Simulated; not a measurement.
C2H8AlCl at 12 levels of theory: results, times and hardware

C2H8AlCl has 12 atoms, and is taken here as neutral and with spin multiplicity 1. A run at the CCSD(T)/def2-TZVPP level (258 basis functions) needed 2.0 min, on 4 threads of an Arm Neoverse V1.

Neighbour distances: Al–Cl 2.11 Å, Al–C 1.94 Å, Al–H 1.58 Å, C–H 1.09 to 1.10 Å. No bond of normal length joins CH4AlCl and CH4, which come within 2.50 Å. The geometry need not be a minimum. Single points, run with an electronic-structure code. Each run used 4 threads of an Arm Neoverse V1.

Method     Basis                       Energy (hartree)  Correlation energy (hartree)  HOMO–LUMO gap (eV)  Wall time  Notes
BLYP-D4    def2-TZVPP (258 functions)  −783.73828        –                             –                   2.1 s
PBE-D4     def2-TZVPP (258 functions)  −783.33404        –                             –                   2.1 s
B97M-V     def2-TZVPP (258 functions)  −783.61249        –                             –                   10 s
r²SCAN-D4  def2-TZVPP (258 functions)  −783.67310        –                             –                   4.2 s
HF         STO-3G (36 functions)       −773.15881        –                             –                   0.10 s
B3LYP-D4   def2-TZVPP (258 functions)  −783.84503        –                             –                   2.7 s
PBE0-D4    def2-TZVPP (258 functions)  −783.41562        –                             7.55                3.1 s
ωB97M-V    def2-TZVPP (258 functions)  −783.67913        –                             –                   8.5 s
PBE-QIDH   def2-TZVPP (258 functions)  −783.23085        –                             –                   5.5 s      12 frozen orbitals
MP2        def2-QZVPP (494 functions)  −782.66469        −0.70162                      –                   22 s       12 frozen orbitals
RPA@PBE    def2-TZVPP (258 functions)  −783.03975        −1.14478                      –                   5.0 s      12 frozen orbitals
CCSD(T)    def2-TZVPP (258 functions)  −782.67653        −0.73767                      –                   2.0 min    12 frozen orbitals

On like hardware and at like settings, PBE-QIDH/def2-TZVPP took about 2.7 times as long as PBE-D4/def2-TZVPP, RPA@PBE/def2-TZVPP about 2.4 times and CCSD(T)/def2-TZVPP about 57 times. No ratio to PBE-D4/def2-TZVPP is drawn for MP2/def2-QZVPP, since the runs differ in settings.

The CCSD(T)/def2-TZVPP run was launched with:
    dft run in.yaml --threads 4 --pin off --events-out ev --progress --plain --max-ram 9574MiB

Times are wall-clock times, each measured once on a host shared with other jobs, which makes it rough. The times of the program are those of a development build of December 2026. Unless noted, its times include a search for a lower state from other starts. The results hold for the settings shown, and need not be converged.
